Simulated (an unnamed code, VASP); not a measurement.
# Timings for Al33N32: PBEsol and HSE06

The system is a supercell of composition Al33N32 with a charge of +3 per cell. A run at the HSE06 level (65 atoms, 1×1×1 shifted k mesh) took 1.7 min in the unnamed code, on 7 threads of an Arm Neoverse V2.

Cell: 65 atoms, edges of 8.755 Å, angles of 90°, 10.33 Å³ per atom. Single point with forces, populations and analysis of states, run with the unnamed code. Settings: plane waves to 420 eV with PAW; a 1×1×1 shifted k mesh; no spin polarisation; symmetry off. HSE06 took 1.7 min on 7 threads of an Arm Neoverse V2. Result: gap 5.26 eV, largest force 0.254 eV/Å.

The cell is the same as above. Single point with forces and stress, run with VASP 6.6.1. Settings: plane waves to 520 eV with PAW (Al, N); a 1×1×1 shifted k mesh; no spin polarisation; symmetry off; PBEsol. Result: largest force 0.038 eV/Å.

The HSE06 run was launched with `dft run in.yaml --threads 7 --pin off --max-ram 13300MiB --runs-dir r --events-out ev --progress --plain`.

Each time is the wall time of a single run on a host shared with other jobs, which makes it rough. The unnamed code was a development build of December 2026, and later builds may differ in speed. Gaps lie between the cell's highest filled and lowest empty level on the k mesh. The 1×1×1 mesh is coarse, and a denser one would cost more. Results belong to these settings; their convergence is not shown here.
